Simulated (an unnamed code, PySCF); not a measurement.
# The cost of calculations on C3H5ClO

C3H5ClO (SMILES CCC(=O)Cl) has 10 atoms, and is taken here as neutral and with spin multiplicity 1. A run at the MP2/def2-TZVPP level (236 basis functions) finished in 6.0 s in the unnamed code, on 2 threads of an Intel Xeon at 2.7 GHz.

Neighbour distances: C–Cl 1.82 Å, C–O 1.19 Å, C–C 1.50 to 1.52 Å, C–H 1.10 Å. Single points, computed with the unnamed code. Hardware for each run: 2 threads of an Intel Xeon at 2.7 GHz.
- PBE0 (def2-TZVPD, 242 functions; also forces): 7.2 s; energy −652.48047 hartree, HOMO–LUMO gap 7.48 eV, dipole 2.97 D
- MP2 (def2-TZVPP, 236 functions; 9 frozen orbitals): 6.0 s; energy −651.89897 hartree, correlation energy −0.92527 hartree
- CCSD(T) (def2-SVP, 99 functions; 9 frozen orbitals): 8.1 s; energy −651.39474 hartree, correlation energy −0.80097 hartree

No ratio to PBE0/def2-TZVPD is drawn for MP2/def2-TZVPP or CCSD(T)/def2-SVP, since the runs differ in settings.

Another geometry was used too. Neighbour distances: C–Cl 1.80 Å, C–O 1.18 Å, C–C 1.50 to 1.52 Å, C–H 1.10 Å. NMR calculations, computed with PySCF 2.14.0 (with in-house routines). Settings: pcSseg-2 (257 functions); density fitting. Hardware for each run: 1 thread of an Arm Neoverse V1.
- PBE: mean C shielding 96.7 ppm, mean H shielding 29.34 ppm, HOMO–LUMO gap 4.91 eV
- PBE0: mean C shielding 102.1 ppm, mean H shielding 29.44 ppm, HOMO–LUMO gap 7.55 eV

Another geometry was used too. Neighbour distances: C–Cl 1.78 Å, C–O 1.18 Å, C–C 1.49 to 1.52 Å, C–H 1.09 Å. Single point, run with the unnamed code. Settings: def2-SVP (99 functions); no search from other starts. r²SCAN-D4 took 1.4 s on 2 threads of an Intel Xeon at 2.7 GHz. Result: energy −652.33979 hartree.

The MP2/def2-TZVPP run was launched with `dft run input.yaml --threads 2 --pin off --max-ram 4350MiB --events-out events.jsonl --progress --plain --runs-dir runs`.

Times are wall-clock times, each measured once on a host shared with other jobs, which makes it rough. The times of the unnamed code are those of a development build of December 2026. Unless noted, its times include a search for a lower state from other starts. Results belong to these settings; their convergence is not shown here.
